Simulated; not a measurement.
# C3H3BF2O2 at 11 levels of theory: results, times and hardware

C3H3BF2O2 (SMILES F[B-]1(F)OC=CC=[O+]1) has 11 atoms, and is taken here as neutral and with spin multiplicity 1. A run at the CCSD(T)/def2-TZVPP level (290 basis functions) finished in 22 min, on 4 threads of an Arm Neoverse V2.

Neighbour distances include: B–F 1.35 Å, C–O 1.27 Å, B–O 1.52 Å, C–C 1.38 Å. Single points, computed with an electronic-structure code. Each run used 4 threads of an Arm Neoverse V2.

| Method | Basis | Energy (hartree) | Correlation energy (hartree) | HOMO–LUMO gap (eV) | Dipole (D) | Wall time | Notes |
| --- | --- | --- | --- | --- | --- | --- | --- |
| LDA | def2-TZVPP (290 functions) | −487.83654 | – | 3.41 | – | 1.6 s |  |
| revPBE-D4 | def2-TZVPP (290 functions) | −491.35526 | – | 3.46 | – | 2.8 s |  |
| B97M-V | def2-TZVPP (290 functions) | −491.39041 | – | 3.89 | – | 11 s |  |
| r²SCAN-D4 | def2-TZVPP (290 functions) | −491.25815 | – | 3.80 | 5.94 | 5.5 s | also forces |
| CAM-B3LYP-D4 | def2-TZVPP (290 functions) | −491.32997 | – | 7.90 | – | 4.4 s |  |
| HSE06-D4 | def2-TZVPP (290 functions) | −490.94990 | – | 4.72 | – | 4.0 s |  |
| PBE0-D4 | def2-TZVPP (290 functions) | −490.97263 | – | 5.50 | – | 3.9 s |  |
| PBE-QIDH | def2-TZVPP (290 functions) | −490.89703 | – | – | – | 8.5 s | 8 frozen orbitals |
| MP2 | def2-QZVPP (546 functions) | −490.67943 | −1.63392 | – | – | 36 s | 8 frozen orbitals |
| RPA@PBE | def2-TZVPP (290 functions) | −491.24420 | −2.31814 | – | – | 8.5 s | 8 frozen orbitals |
| CCSD(T) | def2-TZVPP (290 functions) | −490.61311 | −1.58877 | – | – | 22 min | 8 frozen orbitals |

At the same numerical settings on the same kind of machine, PBE-QIDH/def2-TZVPP took about 5.3 times as long as LDA/def2-TZVPP, RPA@PBE/def2-TZVPP about 5.3 times and CCSD(T)/def2-TZVPP about 830 times. No ratio to LDA/def2-TZVPP is drawn for r²SCAN-D4/def2-TZVPP or MP2/def2-QZVPP, since the runs differ in settings.

The CCSD(T)/def2-TZVPP run was launched with `dft run in.yaml --threads 4 --pin off --events-out ev --progress --plain --max-ram 11315MiB`.

Each time is the wall time of a single run on a host shared with other jobs, which makes it rough. The program was a development build of December 2026, and later builds may differ in speed. Unless noted, its times include a search for a lower state from other starts. The results hold for the settings shown, and need not be converged.
